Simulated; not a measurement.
# What HF and r²SCAN cost for C4H3Cl2FO2

C4H3Cl2FO2 (SMILES O=C1C(F)OC1C(Cl)Cl) has 12 atoms, and is taken here as neutral and with spin multiplicity 1. A run at the r²SCAN-D4/def2-SVP level (149 basis functions) finished in 2.5 s, on 4 threads of an Arm Neoverse V1. Every run below took under ten seconds.

Neighbour distances include: C–Cl 1.77 to 1.78 Å, C–F 1.36 Å, C–O 1.18 to 1.43 Å, C–C 1.52 to 1.54 Å. Single points, computed with an electronic-structure code. Each run used 4 threads of an Arm Neoverse V1.
- r²SCAN-D4 (def2-SVP, 149 functions; no search from other starts): 2.5 s; energy −1324.01382 hartree
- HF (STO-3G, 56 functions): 0.28 s; energy −1306.20357 hartree

No ratio is drawn from the two times, since the runs differ in settings.

The r²SCAN-D4/def2-SVP run was launched with `dft run input.yaml --threads 4 --pin off --max-ram 7830MiB --events-out events.jsonl --progress --plain --runs-dir runs`.

Times are wall-clock times, each measured once on a host shared with other jobs, which makes it rough. The times of the program are those of a development build of December 2026. Unless noted, its times include a search for a lower state from other starts. Results belong to these settings; their convergence is not shown here.
